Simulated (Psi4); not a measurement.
# The cost of calculations on CHClI

CHClI (SMILES Cl[CH]I) has 4 atoms, and is taken here as neutral and with spin multiplicity 4, which need not be its ground state. A run at the MP3/def2-SVP level (63 basis functions) needed 5.4 s in Psi4, on 1 thread of an Intel Xeon Platinum 8375C (Ice Lake). Every run below took under five minutes.

Neighbour distances: C–I 2.04 Å, C–Cl 1.69 Å, C–H 1.08 Å. Single points, computed with Psi4 1.11. Settings: def2-SVP (63 functions); unrestricted; core potential. Hardware for each run: 1 thread of an Intel Xeon Platinum 8375C (Ice Lake).
- M06-2X (also forces): 33 s; energy −796.07677 hartree, dipole 1.33 D
- ωB97M-V: 86 s; energy −796.12182 hartree, dipole 1.24 D
- ωB97X (also forces): 23 s; energy −796.21876 hartree, dipole 1.33 D
- B2PLYP (10 frozen orbitals; density fitting for correlation): 13 s; energy −795.70853 hartree
- MP3 (10 frozen orbitals): 5.4 s; energy −794.57825 hartree, correlation energy −0.37407 hartree

No ratio to M06-2X is drawn for B2PLYP or MP3, since the runs differ in settings.

The MP3 run was launched with `psi4 -n 1 job.inp job.out`.

Each time is the wall time of a single run on a shared host, where other jobs can slow it. Results belong to these settings; their convergence is not shown here.
